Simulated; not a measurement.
# The cost of calculations on VGa14N16

The system is a supercell of composition VGa14N16. A run at the r²SCAN level (31 atoms, 1×1×1 shifted k mesh) took 4.8 s, on one NVIDIA H100 GPU and 2 threads of an AMD EPYC 7R13 (Zen 3). Every run below took under ten seconds.

Cell: 31 atoms, edges of 6.437, 6.437 and 10.487 Å, angles of 90°, 90° and 120°, 12.14 Å³ per atom. Single points with forces, computed with an electronic-structure code. Settings: a 1×1×1 shifted k mesh; spin-polarised; total moment held. Each run used one NVIDIA H100 GPU and 2 threads of an AMD EPYC 7R13 (Zen 3).

| Method | Basis | Gap (eV) | Largest force (eV/Å) | Net moment (μB) | Wall time |
| --- | --- | --- | --- | --- | --- |
| LDA | PAW (an earlier set), 420 eV | 0.39 | 0.410 | 1.00 | 5.4 s |
| PBE | PAW (an earlier set), 550 eV | 0.43 | 0.024 | 1.00 | 2.5 s |
| r²SCAN | PAW (an earlier set), 500 eV | 0.61 | 0.271 | 1.00 | 4.8 s |

No ratio to PBE is drawn for r²SCAN, since the runs differ in settings.

Each time is the wall time of a single run on a shared host, where other jobs can slow it. Other jobs may have used the GPU too. The program was a development build of December 2026, and later builds may differ in speed. With spin, its times can include a search for a lower state. Gaps lie between the cell's highest filled and lowest empty level on the k mesh. The 1×1×1 mesh is coarse, and a denser one would cost more. Some runs may not have reached the lowest state. Results belong to these settings; their convergence is not shown here.
